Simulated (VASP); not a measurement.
NaTaO2 at 2 levels of theory: results, times and hardware

The system is a crystal of composition NaTaO2. A run at the r²SCAN+U level (4 atoms, 7×7×7 k mesh) finished in 17 min in VASP, with 1 MPI rank on an Intel Xeon 6975P-C (Granite Rapids).

Cell: 4 atoms, space group R-3m, edges of 5.932 Å, angles of 30.4°, 11.87 Å³ per atom. Single points with forces and stress, run with VASP 6.6.1. Settings: a 7×7×7 k mesh.

Method    Basis                          Gap (eV)  Pressure (GPa)  Largest force (eV/Å)  Net moment (μB)  Wall time  Hardware                                         Notes
LDA       PAW (Na_pv, O, Ta_pv), 600 eV  none      −6.3            1.411                 –                98 s       1 MPI rank, Intel Xeon (Emerald Rapids)          no spin polarisation
r²SCAN+U  PAW (Na_pv, O, Ta_pv), 520 eV  none      7.7             2.613                 0.19             17 min     1 MPI rank, Intel Xeon 6975P-C (Granite Rapids)  U = 5 eV on Ta; spin-polarised; also populations and fields on a grid

No ratio is drawn from the two times, since the runs differ in hardware and settings. The forces show that the atoms are well away from equilibrium.

The r²SCAN+U run was launched with:
    mpirun -np 1 vasp_std > vasp.out

Times are wall-clock times, each measured once on a shared host, where other jobs can slow it. Results belong to these settings; their convergence is not shown here.
